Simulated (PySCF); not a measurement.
# The cost of calculations on C7H10P2

C7H10P2 (SMILES CCc1ccpc(C)p1) has 19 atoms, and is taken here as neutral and with spin multiplicity 1. An NMR calculation at the PBE0/pcSseg-1 level (217 basis functions) took 41 s in PySCF, on 1 thread of an Arm Neoverse V1. Every run below took under five minutes.

Neighbour distances: C–P 1.73 to 1.75 Å, C–C 1.39 to 1.53 Å, C–H 1.10 Å. TDDFT calculation with polarisability, run with PySCF 2.14.0 (with in-house routines). Settings: def2-SVPD (268 functions); density fitting; continuum solvent, chloroform. CAM-B3LYP (6 singlets) took 77 s on 1 thread of an Arm Neoverse V1. Result: lowest singlet excitation 4.09 eV, HOMO–LUMO gap 7.15 eV.

The geometry is the same as above. NMR calculation, computed with PySCF 2.14.0 (with in-house routines). Settings: pcSseg-1 (217 functions); density fitting; continuum solvent, methanol. PBE0 took 41 s on 1 thread of an Arm Neoverse V1. Result: mean C shielding 69.9 ppm, mean H shielding 27.49 ppm, HOMO–LUMO gap 5.09 eV.

Each time is the wall time of a single run on a shared host, where other jobs can slow it. The results hold for the settings shown, and need not be converged.
